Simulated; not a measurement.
# The cost of calculations on Tl2S

The system is a crystal of composition Tl2S. A relaxation of cell and atoms at the r²SCAN level (9 atoms, 6×6×6 k mesh) finished in 4.0 min, on 1 thread of a virtual AMD Turin (Zen 5).

Starting cell: 9 atoms, space group P3, edges of 7.129, 7.129 and 6.267 Å, angles of 90°, 90° and 120°, 30.64 Å³ per atom. Relaxations of cell and atoms, computed with an electronic-structure code. Settings: a 6×6×6 k mesh; no spin polarisation.

| Method | Basis | Relaxed volume (Å³/atom) | Gap (eV) | Wall time | Hardware |
| --- | --- | --- | --- | --- | --- |
| PBE | PAW, 420 eV | 32.87 | 0.68 | 1.9 min | 4 threads, Arm Neoverse V1 |
| PBEsol | PAW, 420 eV | 28.37 | 0.77 | 1.7 min | 2 threads, AMD EPYC 7R13 (Zen 3) |
| r²SCAN | PAW, 500 eV | 30.61 | 1.12 | 4.0 min | 1 thread, virtual AMD Turin (Zen 5) |

No ratio to PBE is drawn for r²SCAN, since the runs differ in hardware and settings.

The r²SCAN run was launched with `dft run input.yaml --threads 1 --pin off --max-ram 3072MiB --backend cpu --events-out ev --progress --plain --runs-dir out`.

Each time is the wall time of a single run on a host shared with other jobs, which makes it rough. The times of the program are those of a development build of December 2026. Gaps are read on the k mesh, which can miss the band edges. Results belong to these settings; their convergence is not shown here.
